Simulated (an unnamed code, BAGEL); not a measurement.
# The cost of calculations on CH6AlNSi

CH6AlNSi (SMILES [AlH2][N]=C[SiH3]) has 10 atoms, and is taken here as neutral and with spin multiplicity 3, which need not be its ground state. A run at the ωB97X/def2-mTZVP level (100 basis functions) took 9.5 s in the unnamed code, on 2 threads of an Arm Neoverse V1. Every run below took under ten seconds.

Neighbour distances include: Al–N 1.75 Å, Si–C 1.90 Å, C–N 1.25 Å, Si–H 1.48 to 1.49 Å. Single point, run with the unnamed code. Settings: def2-mTZVP (100 functions); unrestricted. ωB97X took 9.5 s on 2 threads of an Arm Neoverse V1. Result: energy −628.25549 hartree.

The geometry is the same as above. Single point, computed with BAGEL 1.2.2. Settings: 6-31G* (76 functions); unrestricted; density fitting with qzvpp-jkfit. HF took 3.3 s on 1 thread of an Arm Neoverse V2. Result: energy −626.52890 hartree, dipole 0.82 D.

The ωB97X/def2-mTZVP run was launched with `dft run in.yaml --threads 2 --pin off --events-out ev --progress --plain --max-ram 4352MiB`.

Times are wall-clock times, each measured once on a shared host, where other jobs can slow it. The times of the unnamed code are those of a development build of December 2026. Unless noted, its times include a search for a lower state from other starts. Results belong to these settings; their convergence is not shown here.
